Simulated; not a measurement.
# The cost of calculations on CCl3F3Sn

CCl3F3Sn has 8 atoms, and is taken here with a charge of +1 and with spin multiplicity 2. A run at the CCSD(T)/def2-TZVPP level (300 basis functions) took 2.5 min, on one NVIDIA H100 GPU and 2 threads of an AMD EPYC 7R13 (Zen 3).

Neighbour distances: Sn–Cl 2.29 Å, Sn–C 2.21 Å, C–F 1.33 Å. Single points, computed with an electronic-structure code. Settings: unrestricted; core potential. Hardware for each run: one NVIDIA H100 GPU and 2 threads of an AMD EPYC 7R13 (Zen 3).

| Method | Basis | Energy (hartree) | Correlation energy (hartree) | Wall time | Notes |
| --- | --- | --- | --- | --- | --- |
| PBE-D4 | def2-TZVPP (300 functions) | −1931.60242 | – | 20 s |  |
| r²SCAN-D4 | def2-TZVPP (300 functions) | −1932.32382 | – | 11 s |  |
| B3LYP-D4 | def2-TZVPP (300 functions) | −1932.58010 | – | 13 s |  |
| PBE0-D4 | def2-TZVPP (300 functions) | −1931.69120 | – | 9.0 s |  |
| ωB97M-V | def2-TZVPP (300 functions) | −1932.25597 | – | 37 s |  |
| B2PLYP | def2-TZVPP (300 functions) | −1931.66389 | – | 24 s | 23 frozen orbitals |
| MP2 | def2-QZVPP (520 functions) | −1930.08326 | −2.08572 | 45 s | 23 frozen orbitals |
| CCSD(T) | def2-TZVPP (300 functions) | −1929.80316 | −1.86215 | 2.5 min | 23 frozen orbitals |

No ratio to PBE-D4/def2-TZVPP is drawn for the higher levels, because of different settings or searches for a lower state. The T1 diagnostic reaches 0.073, so coupled cluster is less dependable here than usual.

The CCSD(T)/def2-TZVPP run was launched with `dft run in.yaml --threads 2 --pin off --events-out ev --progress --plain --max-ram 31744MiB --backend cuda --devices 0, --max-vram 18GiB`.

Each time is the wall time of a single run on a host shared with other jobs, which makes it rough. Other jobs may have used the GPU too. The program was a development build of December 2026, and later builds may differ in speed. Unless noted, its times include a search for a lower state from other starts. The results hold for the settings shown, and need not be converged.
